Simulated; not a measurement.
# What PBE and CCSD(T) cost for Si2H7OF

Si2H7OF has 11 atoms, and is taken here as neutral and with spin multiplicity 1. A run at the CCSD(T)/def2-TZVPP level (244 basis functions) needed 1.9 min, on 4 threads of an Arm Neoverse V1. Every run below took under five minutes.

Neighbour distances: Si–F 1.98 Å, Si–O 1.62 to 1.65 Å, Si–H 1.47 to 1.70 Å. No bond of normal length joins Si2H6OF and H, which come within 0.97 Å. The geometry comes from a search for a transition state. Single points, computed with an electronic-structure code. Each run used 4 threads of an Arm Neoverse V1.

| Method | Basis | Energy (hartree) | Correlation energy (hartree) | HOMO–LUMO gap (eV) | Wall time | Notes |
| --- | --- | --- | --- | --- | --- | --- |
| LDA | def2-TZVPP (244 functions) | −754.83715 | – | – | 1.1 s |  |
| PBE-D4 | def2-TZVPP (244 functions) | −757.90402 | – | – | 1.8 s |  |
| B97M-V | def2-TZVPP (244 functions) | −758.17694 | – | – | 7.5 s |  |
| r²SCAN-D4 | def2-TZVPP (244 functions) | −758.25757 | – | – | 3.9 s |  |
| HF | STO-3G (35 functions) | −747.01103 | – | – | 0.10 s |  |
| B3LYP-D4 | def2-TZVPP (244 functions) | −758.45150 | – | – | 2.4 s |  |
| PBE0-D4 | def2-TZVPP (244 functions) | −757.96269 | – | 8.49 | 2.6 s |  |
| ωB97M-V | def2-TZVPP (244 functions) | −758.27738 | – | – | 8.0 s |  |
| B2PLYP | def2-TZVPP (244 functions) | −758.03919 | – | – | 4.6 s | 12 frozen orbitals |
| MP2 | def2-QZVPP (464 functions) | −757.23979 | −0.85381 | – | 19 s | 12 frozen orbitals |
| RPA@PBE | def2-TZVPP (244 functions) | −757.61076 | −1.32131 | – | 4.5 s | 12 frozen orbitals |
| CCSD(T) | def2-TZVPP (244 functions) | −757.21317 | −0.85520 | – | 1.9 min | 12 frozen orbitals |

With matching settings and hardware, B2PLYP/def2-TZVPP took about 2.6 times as long as PBE-D4/def2-TZVPP, RPA@PBE/def2-TZVPP about 2.5 times and CCSD(T)/def2-TZVPP about 64 times. No ratio to PBE-D4/def2-TZVPP is drawn for MP2/def2-QZVPP, since the runs differ in settings.

The CCSD(T)/def2-TZVPP run was launched with `dft run in.yaml --threads 4 --pin off --events-out ev --progress --plain --max-ram 9574MiB`.

Times are wall-clock times, each measured once on a shared host, where other jobs can slow it. The program was a development build of December 2026, and later builds may differ in speed. Unless noted, its times include a search for a lower state from other starts. Results belong to these settings; their convergence is not shown here.
